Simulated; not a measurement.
# Timings for C5H7F2NO: r²SCAN, CCSD(T) and more

C5H7F2NO (SMILES CCC(=O)NC=C(F)F) has 16 atoms, and is taken here as neutral and with spin multiplicity 1. A run at the CCSD(T)/def2-SVP level (161 basis functions) finished in 83 s, on 4 threads of an Arm Neoverse V1. Every run below took under five minutes.

Neighbour distances include: C–F 1.32 to 1.34 Å, C–O 1.23 Å, C–N 1.39 Å, C–C 1.34 to 1.53 Å. Single points, run with an electronic-structure code. Hardware for each run: 4 threads of an Arm Neoverse V1.
- MP2 (def2-TZVPP, 377 functions; 9 frozen orbitals): 13 s; energy −523.54344 hartree, correlation energy −1.74242 hartree
- CCSD(T) (def2-SVP, 161 functions; 9 frozen orbitals): 83 s; energy −522.66604 hartree, correlation energy −1.48151 hartree

No cost ratio is given, since the runs differ in settings.

Another geometry was used too. Neighbour distances include: C–F 1.33 to 1.34 Å, C–O 1.20 Å, C–N 1.38 Å, C–C 1.32 to 1.52 Å. Single point, run with an electronic-structure code. Settings: def2-SVP (161 functions); no search from other starts. r²SCAN-D4 took 2.3 s on 4 threads of an Arm Neoverse V1. Result: energy −523.74077 hartree.

The CCSD(T)/def2-SVP run was launched with `dft run input.yaml --threads 4 --pin off --max-ram 7830MiB --events-out events.jsonl --progress --plain --runs-dir runs`.

Times are wall-clock times, each measured once on a shared host, where other jobs can slow it. The times of the program are those of a development build of December 2026. Unless noted, its times include a search for a lower state from other starts. The results hold for the settings shown, and need not be converged.
